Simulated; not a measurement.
# What LDA and CCSD(T) cost for CH7InOSi

CH7InOSi (SMILES [CH3][InH][O][SiH3]) has 11 atoms, and is taken here as neutral and with spin multiplicity 1. A run at the CCSD(T)/def2-TZVPP level (252 basis functions) needed 3.2 s, on one NVIDIA H100 GPU and 2 threads of an AMD EPYC 7R13 (Zen 3). Every run below took under a minute.

Neighbour distances include: In–O 2.01 Å, In–C 2.13 Å, Si–O 1.62 Å, In–H 1.70 Å. Single points, run with an electronic-structure code. Settings: core potential.

| Method | Basis | Energy (hartree) | Correlation energy (hartree) | HOMO–LUMO gap (eV) | Dipole (D) | Wall time | Hardware | Notes |
| --- | --- | --- | --- | --- | --- | --- | --- | --- |
| LDA | def2-TZVPP (252 functions) | −594.82734 | – | 4.13 | – | 3.1 s | 2 threads, AMD EPYC 7R13 (Zen 3) |  |
| revPBE-D4 | def2-TZVPP (252 functions) | −597.23590 | – | 4.30 | – | 4.4 s | 2 threads, AMD EPYC 7R13 (Zen 3) |  |
| B97M-V | def2-TZVPP (252 functions) | −597.17750 | – | 4.64 | – | 14 s | 2 threads, AMD EPYC 7R13 (Zen 3) |  |
| r²SCAN-D4 | def2-TZVPP (252 functions) | −597.25107 | – | 4.83 | 3.19 | 8.0 s | 2 threads, AMD EPYC 7R13 (Zen 3) | also forces |
| HF | def2-TZVP (191 functions) | −595.05557 | – | – | 3.34 | 4.0 s | 2 threads, AMD EPYC 7R13 (Zen 3) | also forces |
| HSE06-D4 | def2-TZVPP (252 functions) | −596.99971 | – | 5.55 | – | 7.5 s | 2 threads, AMD EPYC 7R13 (Zen 3) |  |
| LC-ωPBE | def2-TZVPP (252 functions) | −597.14308 | – | 10.87 | – | 6.0 s | 2 threads, AMD EPYC 7R13 (Zen 3) |  |
| PBE0-D4 | def2-TZVPP (252 functions) | −597.01462 | – | 6.31 | – | 6.5 s | 2 threads, AMD EPYC 7R13 (Zen 3) |  |
| B2PLYP | def2-TZVPP (252 functions) | −596.84490 | – | – | – | 11 s | 2 threads, AMD EPYC 7R13 (Zen 3) | 11 frozen orbitals |
| MP2 | def2-QZVPP (476 functions) | −596.14241 | −1.06794 | – | – | 3.9 s | 1 × NVIDIA H100 + 2 threads, AMD EPYC 7R13 (Zen 3) | 11 frozen orbitals |
| RPA@PBE | def2-TZVPP (252 functions) | −596.34697 | −1.35480 | – | – | 10 s | 2 threads, AMD EPYC 7R13 (Zen 3) | 11 frozen orbitals |
| CCSD(T) | def2-TZVPP (252 functions) | −595.95884 | −0.90150 | – | – | 3.2 s | 1 × NVIDIA H100 + 2 threads, AMD EPYC 7R13 (Zen 3) | 11 frozen orbitals |

No ratio to LDA/def2-TZVPP is drawn for the higher levels, because of different hardware or settings or possibly different loads on the hosts.

The CCSD(T)/def2-TZVPP run was launched with `dft run in.yaml --threads 2 --pin off --events-out ev --progress --plain --max-ram 22528MiB --backend cuda --devices 0, --max-vram 18GiB`.

Each time is the wall time of a single run on a shared host, where other jobs can slow it. Other jobs may have used the GPU too. The times of the program are those of a development build of December 2026. Unless noted, its times include a search for a lower state from other starts. The results hold for the settings shown, and need not be converged.
